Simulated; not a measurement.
# The cost of calculations on CH7GaO4

CH7GaO4 (SMILES OC[O][GaH-]([OH])[OH2+]) has 13 atoms, and is taken here as neutral and with spin multiplicity 1. A run at the CCSD(T)/def2-SVP level (137 basis functions) needed 61 s, on 2 threads of an Arm Neoverse V2. Every run below took under five minutes.

Neighbour distances include: Ga–O 1.83 to 2.09 Å, C–O 1.37 to 1.43 Å, Ga–H 1.55 Å, O–H 0.96 to 1.01 Å. Single points, run with an electronic-structure code. Hardware for each run: 2 threads of an Arm Neoverse V2.

| Method | Basis | Energy (hartree) | Correlation energy (hartree) | Wall time | Notes |
| --- | --- | --- | --- | --- | --- |
| MP2 | def2-TZVPP (301 functions) | −2266.26458 | −1.39684 | 13 s | 14 frozen orbitals |
| CCSD(T) | def2-SVP (137 functions) | −2265.38214 | −1.18195 | 61 s | 14 frozen orbitals |

No ratio is drawn from the two times, since the runs differ in settings.

Another geometry was used too. Neighbour distances include: Ga–O 1.76 to 2.15 Å, C–O 1.35 to 1.43 Å, Ga–H 1.51 Å, O–H 0.95 to 0.97 Å. Single point, computed with an electronic-structure code. Settings: def2-SVP (137 functions); no search from other starts. r²SCAN-D4 took 3.9 s on 2 threads of an Arm Neoverse V2. Result: energy −2267.44008 hartree, HOMO–LUMO gap 6.40 eV.

The CCSD(T)/def2-SVP run was launched with `dft run input.yaml --threads 2 --pin off --max-ram 6090MiB --events-out events.jsonl --progress --plain --runs-dir runs`.

Times are wall-clock times, each measured once on a shared host, where other jobs can slow it. The times of the program are those of a development build of December 2026. Unless noted, its times include a search for a lower state from other starts. Results belong to these settings; their convergence is not shown here.
